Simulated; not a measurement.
Timings for Ga2H3OF: HF and r²SCAN

Ga2H3OF (SMILES [F][GaH-]1[OH+][GaH]1) has 7 atoms, and is taken here as neutral and with spin multiplicity 1. A run at the r²SCAN-D4/def2-SVP level (107 basis functions) took 1.0 s, on 2 threads of an Intel Xeon 6975P-C (Granite Rapids). Every run below took under ten seconds.

Neighbour distances include: Ga–Ga 2.56 Å, Ga–F 1.76 Å, Ga–O 1.86 to 2.21 Å, Ga–H 1.54 to 1.74 Å. Single points, computed with an electronic-structure code. Each one ran with 2 threads of an Intel Xeon 6975P-C (Granite Rapids).

Method     Basis                     Energy (hartree)  HOMO–LUMO gap (eV)  Wall time  Notes
r²SCAN-D4  def2-SVP (107 functions)  −4025.90733       3.45                1.0 s      no search from other starts
HF         STO-3G (49 functions)     −3975.34500       –                   0.28 s

No cost ratio is given, since the runs differ in settings.

The r²SCAN-D4/def2-SVP run was launched with:
    dft run input.yaml --threads 2 --pin off --max-ram 4350MiB --events-out events.jsonl --progress --plain --runs-dir runs

Each time is the wall time of a single run on a host shared with other jobs, which makes it rough. The program was a development build of December 2026, and later builds may differ in speed. Unless noted, its times include a search for a lower state from other starts. Results belong to these settings; their convergence is not shown here.
